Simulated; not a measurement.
# The cost of calculations on Mn3SnH

The system is a crystal of composition Mn3SnH. A relaxation of cell and atoms at the r²SCAN level (5 atoms, 10×10×10 k mesh) needed 5.4 min, on 1 thread of an Arm Neoverse V1. Every run below took under ten minutes.

Starting cell: 5 atoms, space group Pm-3m, edges of 3.853 Å, angles of 90°, 11.44 Å³ per atom. Relaxations of cell and atoms, run with an electronic-structure code. Further output: populations. Settings: a 10×10×10 k mesh; spin-polarised.
- PBE (plane waves to 420 eV with PAW): 1.8 min on 1 thread of an Intel Xeon at 2.5 GHz (Skylake/Cascade Lake); relaxed volume 11.44 Å³/atom, no gap, net moment 6.20 μB
- r²SCAN (plane waves to 500 eV with PAW): 5.4 min on 1 thread of an Arm Neoverse V1; relaxed volume 12.77 Å³/atom, no gap, net moment 10.01 μB

No ratio is drawn from the two times, since the runs differ in hardware and settings.

The r²SCAN run was launched with `dft run input.yaml --threads 1 --pin off --max-ram 2560MiB --backend cpu --events-out ev --progress --plain --runs-dir out`.

Times are wall-clock times, each measured once on a shared host, where other jobs can slow it. The times of the program are those of a development build of December 2026. With spin, its times can include a search for a lower state. Some runs may not have reached the lowest state. Results belong to these settings; their convergence is not shown here.
